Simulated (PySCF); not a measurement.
# The cost of calculations on C5H9NO

C5H9NO (SMILES COCCCC#N) has 16 atoms, and is taken here as neutral and with spin multiplicity 1. An NMR calculation at the PBE0/pcSseg-1 level (164 basis functions) finished in 70 s in PySCF, on 1 thread of an Intel Xeon at 2.5 GHz.

Neighbour distances: C–O 1.40 to 1.41 Å, C–N 1.14 Å, C–C 1.44 to 1.53 Å, C–H 1.09 to 1.10 Å. NMR calculations, computed with PySCF 2.14.0 (with in-house routines). Settings: density fitting.

| Method | Basis | Mean C shielding (ppm) | Mean H shielding (ppm) | HOMO–LUMO gap (eV) | Wall time | Hardware | Notes |
| --- | --- | --- | --- | --- | --- | --- | --- |
| B97-D | MINI (44 functions) | 168.4 | 28.02 | 5.13 | 6.3 s | 1 thread, Arm Neoverse V1 |  |
| PBE0 | pcSseg-1 (164 functions) | 126.1 | 28.77 | 8.55 | 70 s | 1 thread, Intel Xeon at 2.5 GHz | also fields on a grid |

No cost ratio is given, since the runs differ in hardware and settings.

Times are wall-clock times, each measured once on a shared host, where other jobs can slow it. The results hold for the settings shown, and need not be converged.
